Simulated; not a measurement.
# How long does CCSD(T) take for CAlPS?

CAlPS (SMILES [P]1=[C]2[S][Al]12) has 4 atoms, and is taken here as neutral and with spin multiplicity 1. A run at the CCSD(T)/def2-TZVPP level (157 basis functions) finished in 49 s, on 1 thread of an Intel Xeon at 2.5 GHz (Skylake/Cascade Lake). Every run below took under a minute.

Neighbour distances include: Al–S 2.48 Å, Al–P 2.65 Å, C–S 1.64 Å, C–P 1.60 Å. Single points, run with an electronic-structure code. Hardware for each run: 1 thread of an Intel Xeon at 2.5 GHz (Skylake/Cascade Lake).

| Method | Basis | Energy (hartree) | Correlation energy (hartree) | HOMO–LUMO gap (eV) | Dipole (D) | Wall time | Notes |
| --- | --- | --- | --- | --- | --- | --- | --- |
| PBE0 | def2-TZVPD (169 functions) | −1019.68829 | – | 4.78 | 0.93 | 16 s | also forces |
| CCSD(T) | def2-TZVPP (157 functions) | −1018.66407 | −0.59220 | – | – | 49 s | 16 frozen orbitals |

No cost ratio is given, since the runs differ in settings.

Another geometry was used too. Neighbour distances include: Al–S 2.39 Å, Al–P 2.50 Å, C–S 1.64 Å, C–P 1.62 Å. Single point, computed with an electronic-structure code. Settings: def2-SVP (68 functions); no search from other starts. r²SCAN-D4 took 3.3 s on 1 thread of an Intel Xeon at 2.5 GHz (Skylake/Cascade Lake). Result: energy −1019.63206 hartree.

The CCSD(T)/def2-TZVPP run was launched with `dft run input.yaml --threads 1 --pin off --max-ram 2610MiB --events-out events.jsonl --progress --plain --runs-dir runs`.

Each time is the wall time of a single run on a shared host, where other jobs can slow it. The times of the program are those of a development build of December 2026. Unless noted, its times include a search for a lower state from other starts. The results hold for the settings shown, and need not be converged.
